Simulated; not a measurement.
# The cost of calculations on C2H8SSi

C2H8SSi (SMILES CC([SiH3])S) has 12 atoms, and is taken here as neutral and with spin multiplicity 1. A run at the CCSD(T)/def2-TZVPP level (258 basis functions) needed 1.9 min, on 4 threads of an Arm Neoverse V2.

Neighbour distances include: C–S 1.82 Å, Si–C 1.88 Å, C–C 1.52 Å, S–H 1.34 Å. Single points, run with an electronic-structure code. Hardware for each run: 4 threads of an Arm Neoverse V2.

| Method | Basis | Energy (hartree) | Correlation energy (hartree) | HOMO–LUMO gap (eV) | Dipole (D) | Wall time | Notes |
| --- | --- | --- | --- | --- | --- | --- | --- |
| BLYP-D4 | def2-TZVPP (258 functions) | −768.71277 | – | 4.75 | – | 2.1 s |  |
| revPBE-D4 | def2-TZVPP (258 functions) | −768.62501 | – | 4.83 | – | 2.1 s |  |
| B97M-V | def2-TZVPP (258 functions) | −768.58245 | – | 5.31 | – | 9.5 s |  |
| r²SCAN-D4 | def2-TZVPP (258 functions) | −768.65081 | – | 5.36 | 1.28 | 5.5 s | also forces |
| HF | 6-31++G** (128 functions) | −766.82459 | – | – | 1.50 | 1.1 s | also forces |
| HSE06-D4 | def2-TZVPP (258 functions) | −768.38036 | – | 6.10 | – | 3.4 s |  |
| PBE0-D4 | def2-TZVPP (258 functions) | −768.40052 | – | 6.87 | – | 3.1 s |  |
| ωB97X-V | def2-TZVPP (258 functions) | −768.62969 | – | 11.24 | – | 7.5 s |  |
| PBE-QIDH | def2-TZVPP (258 functions) | −768.21337 | – | – | – | 5.5 s | 12 frozen orbitals |
| MP2 | def2-QZVPP (494 functions) | −767.64003 | −0.71207 | – | – | 24 s | 12 frozen orbitals |
| RPA@PBE | def2-TZVPP (258 functions) | −768.02907 | −1.17595 | – | – | 5.5 s | 12 frozen orbitals |
| CCSD(T) | def2-TZVPP (258 functions) | −767.65832 | −0.75466 | – | – | 1.9 min | 12 frozen orbitals |

At the same numerical settings on the same kind of machine, PBE-QIDH/def2-TZVPP took about 2.6 times as long as BLYP-D4/def2-TZVPP, RPA@PBE/def2-TZVPP about 2.6 times and CCSD(T)/def2-TZVPP about 54 times. No ratio to BLYP-D4/def2-TZVPP is drawn for r²SCAN-D4/def2-TZVPP or MP2/def2-QZVPP, since the runs differ in settings.

The CCSD(T)/def2-TZVPP run was launched with `dft run in.yaml --threads 4 --pin off --events-out ev --progress --plain --max-ram 10444MiB`.

Times are wall-clock times, each measured once on a host shared with other jobs, which makes it rough. The times of the program are those of a development build of December 2026. Unless noted, its times include a search for a lower state from other starts. The results hold for the settings shown, and need not be converged.
